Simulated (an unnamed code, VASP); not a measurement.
# Ca12O11: results and run times by method

The system is a supercell of composition Ca12O11. A run at the HSE06 level (23 atoms, 1×1×1 shifted k mesh) took 11 s in the unnamed code, on one NVIDIA H100 GPU and 4 threads of an AMD EPYC 7R13 (Zen 3).

Cell: 23 atoms, edges of 6.742, 6.742 and 10.114 Å, angles of 60°, 14.13 Å³ per atom. Single points with forces, populations and analysis of states, computed with the unnamed code. Settings: a 1×1×1 shifted k mesh; no spin polarisation; symmetry off.

| Method | Basis | Gap (eV) | Largest force (eV/Å) | Wall time | Hardware |
| --- | --- | --- | --- | --- | --- |
| r²SCAN | PAW, 500 eV | 1.32 | 0.096 | 9.3 s | 4 threads, AMD EPYC 7R13 (Zen 3) |
| HSE06 | PAW, 420 eV | 2.12 | 0.071 | 11 s | 1 × NVIDIA H100 + 4 threads, AMD EPYC 7R13 (Zen 3) |

No ratio is drawn from the two times, since the runs differ in hardware and settings. At one k point in this cell, the results of HSE06 may be off.

The cell is the same as above. Single points with forces and stress, run with VASP 6.6.1. Settings: plane waves to 520 eV with PAW (Ca_sv, O); a 1×1×1 shifted k mesh; no spin polarisation; symmetry off. Each one ran with 1 MPI rank on an AMD EPYC 7R43 (Zen 3).

| Method | Pressure (GPa) | Largest force (eV/Å) | Notes |
| --- | --- | --- | --- |
| PBEsol | 2.6 | 0.056 |  |
| HSE06 | 4.8 | 0.114 | PRECFOCK = Fast |

The HSE06 (unnamed code) run was launched with `dft run in.yaml --threads 4 --pin off --max-ram 61750MiB --runs-dir r --events-out ev --progress --plain --backend cuda --devices 0, --max-vram 37GiB`.

Each time is the wall time of a single run on a shared host, where other jobs can slow it. Other jobs may have used the GPU too. The unnamed code was a development build of December 2026, and later builds may differ in speed. Gaps lie between the cell's highest filled and lowest empty level on the k mesh. The 1×1×1 mesh is coarse, and a denser one would cost more. The results hold for the settings shown, and need not be converged.
